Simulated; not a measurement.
# How long does r²SCAN take for KPNH?

KPNH has 4 atoms, and is taken here as neutral and with spin multiplicity 1. A run at the r²SCAN-D4/def2-SVP level (61 basis functions) needed 1.3 s, on 2 threads of an Intel Xeon at 2.7 GHz. Every run below took under ten seconds.

Neighbour distances: K–P 3.71 Å, K–N 2.34 Å, P–N 1.50 Å, P–H 1.53 Å. Single points, run with an electronic-structure code. Each one ran with 2 threads of an Intel Xeon at 2.7 GHz.
- r²SCAN-D4 (def2-SVP, 61 functions; no search from other starts): 1.3 s; energy −996.26853 hartree
- HF (STO-3G, 28 functions): 0.17 s; energy −984.19342 hartree

No cost ratio is given, since the runs differ in settings.

The r²SCAN-D4/def2-SVP run was launched with `dft run input.yaml --threads 2 --pin off --max-ram 4350MiB --events-out events.jsonl --progress --plain --runs-dir runs`.

Times are wall-clock times, each measured once on a host shared with other jobs, which makes it rough. The program was a development build of December 2026, and later builds may differ in speed. Unless noted, its times include a search for a lower state from other starts. The results hold for the settings shown, and need not be converged.
